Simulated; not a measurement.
# What PBE and r²SCAN cost for CaWO4

The system is a periodic cell of composition CaWO4. A run at the r²SCAN level (12 atoms, 5×5×6 k mesh) took 49 s, on 1 thread of an Arm Neoverse V2. Every run below took under ten minutes.

Cell: 12 atoms, edges of 6.503, 6.503 and 5.069 Å, angles of 112.9°, 112.9° and 113.1°, 11.64 Å³ per atom. Single points with forces, stress, populations and field gradients, computed with an electronic-structure code. Settings: a 5×5×6 k mesh. Each run used 1 thread of an Arm Neoverse V2.

| Method | Basis | Gap (eV) | Pressure (GPa) | Largest force (eV/Å) | Wall time | Notes |
| --- | --- | --- | --- | --- | --- | --- |
| PBE+SOC | fully relativistic PAW, 420 eV | 4.02 | 15.0 | 0.056 | 5.2 min | noncollinear spin; also fields on a grid |
| r²SCAN | PAW, 500 eV | 4.44 | 9.8 | 0.481 | 49 s | no spin polarisation |

No ratio is drawn from the two times, since the runs differ in settings.

The r²SCAN run was launched with `dft run input.yaml --threads 1 --pin off --max-ram 3072MiB --backend cpu --events-out ev --progress --plain --runs-dir out`.

Each time is the wall time of a single run on a shared host, where other jobs can slow it. The times of the program are those of a development build of December 2026. With spin, its times can include a search for a lower state. Gaps are read on the k mesh, which can miss the band edges. The results hold for the settings shown, and need not be converged.
